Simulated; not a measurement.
# CH3OSi: results and run times by method

CH3OSi (SMILES C[Si-]=O) has 6 atoms, and is taken here with a charge of −1 and with spin multiplicity 3, which need not be its ground state. A run at the PBE0/def2-TZVPD level (147 basis functions) needed 9.0 s, on 1 thread of an Intel Xeon at 2.5 GHz (Skylake/Cascade Lake).

Neighbour distances: Si–O 1.59 Å, Si–C 1.98 Å, C–H 1.11 Å. Single point, computed with an electronic-structure code. Settings: def2-TZVPD (147 functions); unrestricted. PBE0 took 9.0 s on 1 thread of an Intel Xeon at 2.5 GHz (Skylake/Cascade Lake). Result: energy −404.40648 hartree.

Another geometry was used too. Neighbour distances: Si–O 1.55 Å, Si–C 1.97 Å, C–H 1.10 Å. Single point, run with an electronic-structure code. Settings: def2-SVPD (91 functions); unrestricted; no search from other starts. r²SCAN-D4 took 4.2 s on 1 thread of an Intel Xeon at 2.5 GHz (Skylake/Cascade Lake). Result: energy −404.33811 hartree.

The PBE0/def2-TZVPD run was launched with `dft run input.yaml --threads 1 --pin off --max-ram 2610MiB --events-out events.jsonl --progress --plain --runs-dir runs`.

Times are wall-clock times, each measured once on a shared host, where other jobs can slow it. The times of the program are those of a development build of December 2026. Unless noted, its times include a search for a lower state from other starts. Results belong to these settings; their convergence is not shown here.
